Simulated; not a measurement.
C2H7GaN: results and run times by method

C2H7GaN (SMILES C[CH2][Ga][NH2]) has 11 atoms, and is taken here as neutral and with spin multiplicity 2. A run at the CCSD(T)/def2-TZVPP level (239 basis functions) took 11 s, on one NVIDIA H100 GPU and 2 threads of an AMD EPYC 7R13 (Zen 3). Every run below took under a minute.

Neighbour distances include: Ga–N 1.84 Å, Ga–C 2.01 Å, C–C 1.52 Å, N–H 1.01 Å. Single points, computed with an electronic-structure code. Settings: unrestricted.

Method     Basis                       Energy (hartree)  Correlation energy (hartree)  Dipole (D)  Wall time  Hardware                                            Notes
PBE-D4     def2-TZVPP (239 functions)  −2059.60333       –                             0.91        6.0 s      2 threads, AMD EPYC 7R13 (Zen 3)                    also forces
r²SCAN-D4  def2-TZVPP (239 functions)  −2059.98096       –                             0.83        11 s       2 threads, AMD EPYC 7R13 (Zen 3)                    also forces
B3LYP-D4   def2-TZVPP (239 functions)  −2060.14133       –                             0.73        9.0 s      2 threads, AMD EPYC 7R13 (Zen 3)                    also forces
PBE0-D4    def2-TZVPP (239 functions)  −2059.65926       –                             –           8.0 s      2 threads, AMD EPYC 7R13 (Zen 3)
ωB97M-V    def2-TZVPP (239 functions)  −2059.89086       –                             0.61        23 s       2 threads, AMD EPYC 7R13 (Zen 3)                    also forces
B2PLYP     def2-TZVPP (239 functions)  −2059.58313       –                             –           14 s       2 threads, AMD EPYC 7R13 (Zen 3)                    12 frozen orbitals
MP2        def2-QZVPP (470 functions)  −2058.66782       −1.06582                      –           7.0 s      1 × NVIDIA H100 + 2 threads, AMD EPYC 7R13 (Zen 3)  12 frozen orbitals
CCSD(T)    def2-TZVPP (239 functions)  −2058.39771       −0.84268                      –           11 s       1 × NVIDIA H100 + 2 threads, AMD EPYC 7R13 (Zen 3)  12 frozen orbitals

No ratio to PBE-D4/def2-TZVPP is drawn for the higher levels, because of different hardware or settings or searches for a lower state.

Neighbour distances at the start include: Ga–N 1.85 Å, Ga–C 2.04 Å, C–C 1.53 Å, N–H 1.02 Å. Geometry optimisation, computed with an electronic-structure code. Settings: def2-TZVP (183 functions); unrestricted. PBE0-D4 took 10 s on one NVIDIA H100 GPU and 2 threads of an AMD EPYC 7R13 (Zen 3). Result: energy −2059.65571 hartree, dipole 0.75 D.

The CCSD(T)/def2-TZVPP run was launched with:
    dft run in.yaml --threads 2 --pin off --events-out ev --progress --plain --max-ram 31744MiB --backend cuda --devices 0, --max-vram 18GiB

Each time is the wall time of a single run on a shared host, where other jobs can slow it. Other jobs may have used the GPU too. The times of the program are those of a development build of December 2026. Unless noted, its times include a search for a lower state from other starts. Results belong to these settings; their convergence is not shown here.
